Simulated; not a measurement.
# How long does full CI take for CTi?

CTi has 2 atoms, and is taken here with a charge of +1 and with spin multiplicity 2. A run at the full CI/def2-SVP level (45 basis functions) finished in 60 s, on one NVIDIA H100 GPU and 2 threads of an AMD EPYC 7R13 (Zen 3). Every run below took under five minutes.

Neighbour distances: Ti–C 1.62 Å. Single points, computed with an electronic-structure code.

| Method | Basis | Energy (hartree) | Correlation energy (hartree) | Wall time | Hardware | Notes |
| --- | --- | --- | --- | --- | --- | --- |
| PBE | def2-TZVPP (95 functions) | −886.84223 | – | 9.5 s | 1 × NVIDIA H100 + 2 threads, AMD EPYC 7R13 (Zen 3) | unrestricted |
| revPBE | def2-TZVPP (95 functions) | −887.01405 | – | 4.8 s | 1 × NVIDIA H100 + 2 threads, AMD EPYC 7R13 (Zen 3) | unrestricted |
| r²SCAN | def2-TZVPP (95 functions) | −887.05241 | – | 4.8 s | 1 × NVIDIA H100 + 2 threads, AMD EPYC 7R13 (Zen 3) | unrestricted |
| HF | def2-TZVPP (95 functions) | −885.86537 | – | 23 s | 1 thread, AMD EPYC 7R13 (Zen 3) | unrestricted |
| B3LYP | def2-TZVPP (95 functions) | −887.11583 | – | 2.6 s | 1 × NVIDIA H100 + 2 threads, AMD EPYC 7R13 (Zen 3) | unrestricted |
| PBE0 | def2-TZVPP (95 functions) | −886.85054 | – | 6.0 s | 1 × NVIDIA H100 + 2 threads, AMD EPYC 7R13 (Zen 3) | unrestricted |
| ωB97M-V | def2-TZVPP (95 functions) | −887.02986 | – | 6.0 s | 1 × NVIDIA H100 + 2 threads, AMD EPYC 7R13 (Zen 3) | unrestricted |
| B2PLYP | def2-TZVPP (95 functions) | −886.82135 | – | 4.5 s | 1 × NVIDIA H100 + 2 threads, AMD EPYC 7R13 (Zen 3) | 10 frozen orbitals; unrestricted |
| RPA@PBE | def2-TZVPP (95 functions) | −886.22058 | −0.42736 | 6.0 s | 1 × NVIDIA H100 + 2 threads, AMD EPYC 7R13 (Zen 3) | 10 frozen orbitals; unrestricted |
| CCSDT(Q) | def2-TZVPP (95 functions) | −886.11858 | −0.30396 | 14 s | 1 × NVIDIA H100 + 2 threads, AMD EPYC 7R13 (Zen 3) | 10 frozen orbitals; restricted open-shell |
| CCSDTQ | def2-SVP (45 functions) | −885.92931 | −0.27032 | 34 s | 1 × NVIDIA H100 + 2 threads, AMD EPYC 7R13 (Zen 3) | 10 frozen orbitals; restricted open-shell |
| full CI | def2-SVP (45 functions) | −885.93026 | – | 60 s | 1 × NVIDIA H100 + 2 threads, AMD EPYC 7R13 (Zen 3) | 10 frozen orbitals; restricted open-shell |

No ratio to PBE/def2-TZVPP is drawn for the higher levels, because of different settings or searches for a lower state. ⟨S²⟩ of the unrestricted determinant reaches 2.05, against 0.75 for a pure spin state. The T1 diagnostic reaches 0.053, so coupled cluster is less dependable here than usual. A busy host probably lengthened several of these runs.

The full CI/def2-SVP run was launched with `dft run in.yaml --threads 2 --pin off --events-out ev --progress --plain --max-ram 16896MiB --backend cuda --devices 0, --max-vram 18GiB`.

Times are wall-clock times, each measured once on a host shared with other jobs, which makes it rough. Other jobs may have used the GPU too. The program was a development build of December 2026, and later builds may differ in speed. Unless noted, its times include a search for a lower state from other starts. Results belong to these settings; their convergence is not shown here.
